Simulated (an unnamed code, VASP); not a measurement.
# What PBE and B3LYP cost for TaW

The system is a crystal of composition TaW. A run at the B3LYP level (2 atoms, 4×4×4 k mesh) needed 8.2 s in the unnamed code, on 2 threads of an Arm Neoverse V2.

Cell: 2 atoms, space group Pm-3m, edges of 3.242 Å, angles of 90°, 17.03 Å³ per atom. Single points with forces and stress, computed with the unnamed code. Settings: no spin polarisation.

| Method | Basis | k mesh | Gap (eV) | Pressure (GPa) | Wall time | Hardware | Notes |
| --- | --- | --- | --- | --- | --- | --- | --- |
| PBE | PAW, 420 eV | 8×8×8 | none | −0.1 | 0.91 s | 1 thread, Intel Xeon at 2.3 GHz |  |
| r²SCAN | PAW, 500 eV | 18×18×18 | none | −3.5 | 51 s | 1 thread, Arm Neoverse V1 | also bands on a path, DOS, Bader charges, populations and fields on a grid |
| HF | PAW, 420 eV | 4×4×4 | none | 6.5 | 23 s | 1 × NVIDIA H100 + 2 threads, AMD EPYC 7R13 (Zen 3) |  |
| B3LYP | PAW, 420 eV | 4×4×4 | none | 3.9 | 8.2 s | 2 threads, Arm Neoverse V2 |  |
| HSE06 | PAW, 420 eV | 4×4×4 | none | −3.9 | 43 s | 1 × NVIDIA H100 + 2 threads, AMD EPYC 7R13 (Zen 3) | also bands on a path |
| PBE0 | PAW, 420 eV | 4×4×4 | none | −3.8 | 30 s | 1 × NVIDIA H100 + 2 threads, AMD EPYC 7R13 (Zen 3) |  |

No ratio to PBE is drawn for the higher levels, since the runs differ in hardware and settings.

The cell is the same as above. Single points, run with VASP 6.6.1.

| Method | Basis | k mesh | Gap (eV) | Pressure (GPa) | Hardware | Notes |
| --- | --- | --- | --- | --- | --- | --- |
| PBE | PAW (Ta_pv, W_sv), 520 eV | 8×8×8 | none | 0.2 | 1 MPI rank, AMD EPYC 7R13 (Zen 3) | no spin polarisation |
| r²SCAN+SOC | PAW (Ta_pv, W_sv), 550 eV | 6×6×6 | – | −1.8 | 1 MPI rank, AMD EPYC 7R13 (Zen 3) | noncollinear spin; also populations |
| HF | PAW (Ta_pv, W_sv), 400 eV | 4×4×4 | none | 1.5 | 1 MPI rank, AMD EPYC 7R13 (Zen 3) | no spin polarisation |
| B3LYP | PAW (Ta_pv, W_sv), 400 eV | 4×4×4 | none | 3.9 | 1 MPI rank, AMD EPYC 9R14 (Zen 4) | no spin polarisation |

The starting cell is the same as above. Relaxations of cell and atoms, run with the unnamed code. Settings: plane waves to 420 eV with PAW; no spin polarisation.

| Method | k mesh | Relaxed volume (Å³/atom) | Gap (eV) | Wall time | Hardware | Notes |
| --- | --- | --- | --- | --- | --- | --- |
| PBE | 18×18×18 | 17.07 | none | 32 s | 1 thread, Arm Neoverse V1 |  |
| B3LYP | 4×4×4 | 17.28 | none | 27 s | 2 threads, Arm Neoverse V2 | also fields on a grid |

No cost ratio is given, since the runs differ in hardware and settings.

Starting cell: 2 atoms, space group Pm-3m, edges of 3.226, 3.226 and 3.227 Å, angles of 90°, 16.79 Å³ per atom. Relaxation of cell and atoms, computed with the unnamed code. Settings: plane waves to 500 eV with PAW; an 18×18×18 k mesh; no spin polarisation. r²SCAN took 3.2 min on 1 thread of an Intel Xeon Platinum 8259CL (Cascade Lake). Result: relaxed volume 16.79 Å³/atom, no gap.

The B3LYP (unnamed code, single point) run was launched with `dft run input.yaml --threads 2 --pin off --max-ram 5632MiB --backend cpu --events-out ev --progress --plain --runs-dir out`.

Each time is the wall time of a single run on a host shared with other jobs, which makes it rough. Other jobs may have used the GPU too. The times of the unnamed code are those of a development build of December 2026. The 4×4×4 mesh is coarse, and a denser one would cost more. Results belong to these settings; their convergence is not shown here.
